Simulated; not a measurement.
# CH2BFN2: results and run times by method

CH2BFN2 has 7 atoms, and is taken here as neutral and with spin multiplicity 1. A run at the CCSD(T)/def2-TZVPP level (183 basis functions) finished in 68 s, on 2 threads of an Arm Neoverse V2. Every run below took under five minutes.

Neighbour distances include: B–F 1.30 Å, C–N 1.29 to 1.41 Å, B–N 1.48 Å, B–C 1.78 Å. Single points, computed with an electronic-structure code. Hardware for each run: 2 threads of an Arm Neoverse V2.

| Method | Basis | Energy (hartree) | Correlation energy (hartree) | HOMO–LUMO gap (eV) | Dipole (D) | Wall time | Notes |
| --- | --- | --- | --- | --- | --- | --- | --- |
| LDA | def2-TZVPP (183 functions) | −271.52506 | – | 3.92 | – | 1.1 s |  |
| BLYP-D4 | def2-TZVPP (183 functions) | −273.61604 | – | 4.01 | – | 2.0 s |  |
| B97M-V | def2-TZVPP (183 functions) | −273.62615 | – | 4.73 | – | 8.5 s |  |
| r²SCAN-D4 | def2-TZVPP (183 functions) | −273.52741 | – | 4.57 | 3.25 | 4.3 s | also forces |
| HSE06-D4 | def2-TZVPP (183 functions) | −273.35583 | – | 5.64 | – | 2.6 s |  |
| LC-ωPBE | def2-TZVPP (183 functions) | −273.48675 | – | 11.62 | – | 2.3 s |  |
| PBE0-D4 | def2-TZVPP (183 functions) | −273.36894 | – | 6.43 | – | 2.4 s |  |
| B2PLYP | def2-TZVPP (183 functions) | −273.47430 | – | – | – | 4.7 s | 5 frozen orbitals |
| MP2 | def2-QZVPP (345 functions) | −273.18506 | −0.95363 | – | – | 16 s | 5 frozen orbitals |
| RPA@PBE | def2-TZVPP (183 functions) | −273.52845 | −1.36488 | – | – | 5.0 s | 5 frozen orbitals |
| CCSD(T) | def2-TZVPP (183 functions) | −273.15364 | −0.93463 | – | – | 68 s | 5 frozen orbitals |

With matching settings and hardware, B2PLYP/def2-TZVPP took about 4.2 times as long as LDA/def2-TZVPP, RPA@PBE/def2-TZVPP about 4.6 times and CCSD(T)/def2-TZVPP about 61 times. No ratio to LDA/def2-TZVPP is drawn for r²SCAN-D4/def2-TZVPP or MP2/def2-QZVPP, since the runs differ in settings.

The CCSD(T)/def2-TZVPP run was launched with `dft run in.yaml --threads 2 --pin off --events-out ev --progress --plain --max-ram 4352MiB`.

Times are wall-clock times, each measured once on a shared host, where other jobs can slow it. The times of the program are those of a development build of December 2026. Unless noted, its times include a search for a lower state from other starts. Results belong to these settings; their convergence is not shown here.
